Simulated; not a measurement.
# What PBEsol and HSE06 cost for Sr32O31F

The system is a supercell of composition Sr32O31F with a charge of −1 per cell. A run at the HSE06 level (64 atoms, 1×1×1 shifted k mesh) needed 45 s, on one NVIDIA GB200 GPU and 8 threads of an Arm Neoverse V2.

Cell: 64 atoms, edges of 10.245 Å, angles of 90°, 16.80 Å³ per atom. Single point with forces, populations and analysis of states, computed with an electronic-structure code. Settings: plane waves to 420 eV with PAW; a 1×1×1 shifted k mesh; spin-polarised; symmetry off. HSE06 took 45 s on one NVIDIA GB200 GPU and 8 threads of an Arm Neoverse V2. Result: gap 0.26 eV, largest force 0.022 eV/Å, net moment 2.00 μB.

At one k point in this cell, the results of HSE06 may be off.

Starting cell: 64 atoms, edges of 10.245 Å, angles of 90°, 16.80 Å³ per atom. Its atoms' positions may differ from those above. Relaxation of the atoms, run with an electronic-structure code. Further output: populations. Settings: plane waves to 420 eV with PAW; a 1×1×1 shifted k mesh; no spin polarisation; symmetry off. PBEsol took 5.1 s on one NVIDIA GB200 GPU and 8 threads of an Arm Neoverse V2. Result: gap 0.02 eV.

The HSE06 run was launched with `dft run in.yaml --threads 8 --pin off --max-ram 118750MiB --runs-dir r --events-out ev --progress --plain --backend cuda --devices 0, --max-vram 170GiB`.

Each time is the wall time of a single run on a shared host, where other jobs can slow it. Other jobs may have used the GPU too. The times of the program are those of a development build of December 2026. With spin, its times can include a search for a lower state. Gaps lie between the cell's highest filled and lowest empty level on the k mesh. The results hold for the settings shown, and need not be converged.
